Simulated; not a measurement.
CHF2SSi at 2 levels of theory: results, times and hardware

CHF2SSi (SMILES FC1S[Si-]1F) has 6 atoms, and is taken here with a charge of −1 and with spin multiplicity 1. A run at the r²SCAN-D4/def2-SVPD level (125 basis functions) took 2.6 s, on 2 threads of an Arm Neoverse V2.

Neighbour distances include: Si–S 2.28 Å, Si–F 1.70 Å, C–S 1.82 Å, Si–C 1.90 Å. Single points, computed with an electronic-structure code. Each run used 2 threads of an Arm Neoverse V2.

Method     Basis                      Energy (hartree)  HOMO–LUMO gap (eV)  Wall time  Notes
r²SCAN-D4  def2-SVPD (125 functions)  −925.64896        4.43                2.6 s      no search from other starts
HF         STO-3G (34 functions)      −912.70108        –                   0.12 s

No ratio is drawn from the two times, since the runs differ in settings.

The r²SCAN-D4/def2-SVPD run was launched with:
    dft run input.yaml --threads 2 --pin off --max-ram 4350MiB --events-out events.jsonl --progress --plain --runs-dir runs

Times are wall-clock times, each measured once on a shared host, where other jobs can slow it. The times of the program are those of a development build of December 2026. Unless noted, its times include a search for a lower state from other starts. Results belong to these settings; their convergence is not shown here.
